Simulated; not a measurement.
# What PBE and HSE06 cost for BiTe

The system is a crystal of composition BiTe. A run at the HSE06 level (12 atoms, 6×6×1 k mesh) took 5.4 min, on 8 threads of an Arm Neoverse V1. Every run below took under ten minutes.

Cell: 12 atoms, space group P-3m1, edges of 4.447, 4.447 and 25.342 Å, angles of 90°, 90° and 120°, 36.16 Å³ per atom. Single points with forces, stress and bands on a path, run with an electronic-structure code. Settings: no spin polarisation. Each one ran with 8 threads of an Arm Neoverse V1.
- PBE (plane waves to 420 eV with PAW; 6×6×2 mesh): 22 s; no gap, pressure 0.7 GPa, largest force 0.229 eV/Å
- r²SCAN (plane waves to 500 eV with PAW; 6×6×2 mesh): 18 s; no gap, pressure 0.0 GPa, largest force 0.002 eV/Å
- HSE06 (plane waves to 420 eV with PAW; 6×6×1 mesh): 5.4 min; no gap, pressure −0.8 GPa, largest force 0.119 eV/Å

No ratio to PBE is drawn for r²SCAN or HSE06, since the runs differ in settings.

Starting cell: 12 atoms, space group P-3m1, edges of 4.484, 4.484 and 24.928 Å, angles of 90°, 90° and 120°, 36.17 Å³ per atom. Relaxations of cell and atoms, computed with an electronic-structure code. Further output: fields on a grid. Settings: a 6×6×2 k mesh; no spin polarisation. Each one ran with 8 threads of an Arm Neoverse V1.
- LDA (plane waves to 420 eV with PAW): 47 s; relaxed volume 32.80 Å³/atom, gap 0.24 eV
- r²SCAN (plane waves to 500 eV with PAW): 1.8 min; relaxed volume 36.16 Å³/atom, no gap

No cost ratio is given, since the runs differ in settings.

The HSE06 run was launched with `dft run input.yaml --threads 8 --pin off --max-ram 20275MiB --backend cpu --events-out ev --progress --plain --runs-dir out`.

Each time is the wall time of a single run on a host shared with other jobs, which makes it rough. The times of the program are those of a development build of December 2026. Gaps are read on the k mesh, which can miss the band edges. Results belong to these settings; their convergence is not shown here.
